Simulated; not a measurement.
# The cost of calculations on B4F

B4F has 5 atoms, and is taken here with a charge of −1 and with spin multiplicity 5, which need not be its ground state. A run at the CCSD(T)/def2-TZVPPD level (188 basis functions) took 40 s, on 4 threads of an Arm Neoverse V1, building on an earlier run. Every run below took under a minute.

Neighbour distances: B–F 1.38 Å, B–B 1.65 to 1.69 Å. Single points, run with an electronic-structure code. Settings: unrestricted; no search from other starts. Hardware for each run: 4 threads of an Arm Neoverse V1.

| Method | Basis | Energy (hartree) | Correlation energy (hartree) | Wall time | Notes |
| --- | --- | --- | --- | --- | --- |
| BLYP-D4 | def2-TZVPD (188 functions) | −199.09973 | – | 2.3 s | started from an earlier run |
| PBE-D4 | def2-TZVPD (188 functions) | −198.90451 | – | 2.3 s | started from an earlier run |
| B97M-V | def2-TZVPD (188 functions) | −199.16403 | – | 7.5 s | started from an earlier run |
| r²SCAN-D4 | def2-TZVPD (188 functions) | −199.05524 | – | 4.3 s | started from an earlier run |
| HF | 6-31G (45 functions) | −197.89837 | – | 0.25 s |  |
| HSE06-D4 | def2-TZVPD (188 functions) | −198.90129 | – | 2.8 s | started from an earlier run |
| PBE0-D4 | def2-TZVPD (188 functions) | −198.91225 | – | 2.7 s | started from an earlier run |
| r²SCAN0-D4 | def2-TZVPD (188 functions) | −199.02826 | – | 5.0 s | started from an earlier run |
| B2PLYP | def2-TZVPD (188 functions) | −198.97986 | – | 3.9 s | 5 frozen orbitals; started from an earlier run |
| MP2 | def2-TZVPD (188 functions) | −198.65816 | −0.60144 | 2.5 s | 5 frozen orbitals; started from an earlier run |
| RPA@PBE | def2-TZVPD (188 functions) | −198.99998 | −0.99166 | 3.6 s | 5 frozen orbitals; started from an earlier run |
| CCSD(T) | def2-TZVPPD (188 functions) | −198.71214 | −0.65542 | 40 s | 5 frozen orbitals; started from an earlier run |

No ratio to PBE-D4/def2-TZVPD is drawn for the higher levels, because of different settings or a start from an earlier run. The highest filled level lies above zero in at least one run, where the extra charge is then held only by the finite basis.

The CCSD(T)/def2-TZVPPD run was launched with `dft run in.yaml --threads 4 --pin off --events-out ev --progress --plain --max-ram 3916MiB`.

Times are wall-clock times, each measured once on a shared host, where other jobs can slow it. The program was a development build of December 2026, and later builds may differ in speed. The results hold for the settings shown, and need not be converged.
